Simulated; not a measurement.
# What BLYP and CCSD(T) cost for C8H16O2

C8H16O2 (SMILES COC1(OC)CCCCC1) has 26 atoms, and is taken here as neutral and with spin multiplicity 1. A run at the CCSD(T)/def2-TZVPP level (534 basis functions) finished in 2.0 min, on one NVIDIA H100 GPU and 4 threads of an AMD EPYC 7R13 (Zen 3). Every run below took under five minutes.

Neighbour distances: C–O 1.41 Å, C–C 1.52 Å, C–H 1.09 to 1.10 Å. Single points, computed with an electronic-structure code. Hardware for each run: one NVIDIA H100 GPU and 4 threads of an AMD EPYC 7R13 (Zen 3).

| Method | Basis | Energy (hartree) | Correlation energy (hartree) | HOMO–LUMO gap (eV) | Dipole (D) | Wall time | Notes |
| --- | --- | --- | --- | --- | --- | --- | --- |
| BLYP-D4 | def2-TZVPP (534 functions) | −464.93939 | – | 6.21 | – | 3.6 s |  |
| revPBE-D4 | def2-TZVPP (534 functions) | −465.02477 | – | 6.31 | – | 3.8 s |  |
| B97M-V | def2-TZVPP (534 functions) | −465.07619 | – | 6.90 | – | 6.0 s |  |
| r²SCAN-D4 | def2-TZVPP (534 functions) | −464.84525 | – | 7.31 | 0.16 | 4.8 s | also forces |
| HSE06-D4 | def2-TZVPP (534 functions) | −464.55439 | – | 7.87 | – | 4.9 s |  |
| LC-ωPBE | def2-TZVPP (534 functions) | −464.83031 | – | 13.45 | – | 3.0 s |  |
| PBE0-D4 | def2-TZVPP (534 functions) | −464.58246 | – | 8.65 | – | 6.0 s |  |
| B2PLYP | def2-TZVPP (534 functions) | −464.70577 | – | – | – | 3.8 s | 10 frozen orbitals |
| MP2 | def2-QZVPP (1050 functions) | −464.15100 | −1.97766 | – | – | 11 s | 10 frozen orbitals |
| RPA@PBE | def2-TZVPP (534 functions) | −465.06097 | −3.01380 | – | – | 6.0 s | 10 frozen orbitals |
| CCSD(T) | def2-TZVPP (534 functions) | −464.16240 | −2.01002 | – | – | 2.0 min | 10 frozen orbitals |

No ratio to BLYP-D4/def2-TZVPP is drawn for the higher levels, because of different settings or a GPU on a shared host.

The CCSD(T)/def2-TZVPP run was launched with `dft run in.yaml --threads 4 --pin off --events-out ev --progress --plain --max-ram 63488MiB --backend cuda --devices 0, --max-vram 37GiB`.

Times are wall-clock times, each measured once on a host shared with other jobs, which makes it rough. Other jobs may have used the GPU too. The times of the program are those of a development build of December 2026. Unless noted, its times include a search for a lower state from other starts. Results belong to these settings; their convergence is not shown here.
